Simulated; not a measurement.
# Timings for Al6As: PBE, CCSD(T) and more

Al6As has 7 atoms, and is taken here as neutral and with spin multiplicity 2. A run at the CCSD(T)/def2-SVP level (140 basis functions) needed 45 s, on 4 threads of an Arm Neoverse V2, building on an earlier run.

Neighbour distances: Al–As 2.34 Å, Al–Al 2.52 to 2.87 Å. Single points, run with an electronic-structure code. Settings: unrestricted; no search from other starts; started from an earlier run. Hardware for each run: 4 threads of an Arm Neoverse V2.

| Method | Basis | Energy (hartree) | Correlation energy (hartree) | Dipole (D) | Wall time | Notes |
| --- | --- | --- | --- | --- | --- | --- |
| PBE-D4 | def2-TZVP (270 functions) | −3689.41441 | – | 1.75 | 15 s | also forces |
| r²SCAN-D4 | def2-TZVP (270 functions) | −3690.35827 | – | – | 73 s |  |
| PBE0-D4 | def2-TZVP (270 functions) | −3689.58769 | – | – | 67 s |  |
| B2PLYP | def2-TZVP (270 functions) | −3689.42041 | – | – | 41 s | 39 frozen orbitals |
| CCSD(T) | def2-SVP (140 functions) | −3685.56214 | −0.65257 | – | 45 s | 39 frozen orbitals |

No ratio to PBE-D4/def2-TZVP is drawn for the higher levels, since the runs differ in settings. ⟨S²⟩ of the unrestricted determinant reaches 2.12, against 0.75 for a pure spin state. The T1 diagnostic reaches 0.064, so coupled cluster is less dependable here than usual.

The CCSD(T)/def2-SVP run was launched with `dft run in.yaml --threads 4 --pin off --events-out ev --progress --plain --max-ram 4787MiB`.

Times are wall-clock times, each measured once on a shared host, where other jobs can slow it. The times of the program are those of a development build of December 2026. The results hold for the settings shown, and need not be converged.
